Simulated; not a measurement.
# The cost of calculations on C4H11Cl2InSi

C4H11Cl2InSi (SMILES C[Si](C)(C)[CH2][In]([Cl])[Cl]) has 19 atoms, and is taken here as neutral and with spin multiplicity 1. A run at the CCSD(T)/def2-TZVPP level (454 basis functions) needed 34 s, on one NVIDIA H100 GPU and 4 threads of an AMD EPYC 7R13 (Zen 3).

Neighbour distances: In–Cl 2.32 to 2.33 Å, In–C 2.12 Å, Si–C 1.87 to 1.88 Å, C–H 1.09 to 1.10 Å. Single points, computed with an electronic-structure code. Settings: core potential. Hardware for each run: one NVIDIA H100 GPU and 4 threads of an AMD EPYC 7R13 (Zen 3).

| Method | Basis | Energy (hartree) | Correlation energy (hartree) | HOMO–LUMO gap (eV) | Dipole (D) | Wall time | Notes |
| --- | --- | --- | --- | --- | --- | --- | --- |
| LDA | def2-TZVPP (454 functions) | −1553.36411 | – | 4.36 | – | 4.7 s |  |
| BLYP-D4 | def2-TZVPP (454 functions) | −1559.21484 | – | 4.39 | – | 6.0 s |  |
| B97M-V | def2-TZVPP (454 functions) | −1559.03998 | – | 4.92 | – | 5.5 s |  |
| r²SCAN-D4 | def2-TZVPP (454 functions) | −1559.23199 | – | 4.98 | 4.44 | 4.7 s | also forces |
| BHLYP-D4 | def2-TZVPP (454 functions) | −1559.18233 | – | 8.35 | – | 8.0 s |  |
| HSE06-D4 | def2-TZVPP (454 functions) | −1558.69881 | – | 5.75 | – | 6.5 s |  |
| PBE0-D4 | def2-TZVPP (454 functions) | −1558.73330 | – | 6.51 | – | 4.2 s |  |
| B2PLYP | def2-TZVPP (454 functions) | −1558.58686 | – | – | – | 7.5 s | 23 frozen orbitals |
| MP2 | def2-QZVPP (850 functions) | −1557.09926 | −1.77482 | – | – | 9.5 s | 23 frozen orbitals |
| RPA@PBE | def2-TZVPP (454 functions) | −1557.61709 | −2.43424 | – | – | 6.5 s | 23 frozen orbitals |
| CCSD(T) | def2-TZVPP (454 functions) | −1556.91742 | −1.63609 | – | – | 34 s | 23 frozen orbitals |

No ratio to LDA/def2-TZVPP is drawn for the higher levels, because of different settings or a GPU on a shared host.

The CCSD(T)/def2-TZVPP run was launched with `dft run in.yaml --threads 4 --pin off --events-out ev --progress --plain --max-ram 66560MiB --backend cuda --devices 0, --max-vram 37GiB`.

Times are wall-clock times, each measured once on a host shared with other jobs, which makes it rough. Other jobs may have used the GPU too. The program was a development build of December 2026, and later builds may differ in speed. Unless noted, its times include a search for a lower state from other starts. The results hold for the settings shown, and need not be converged.
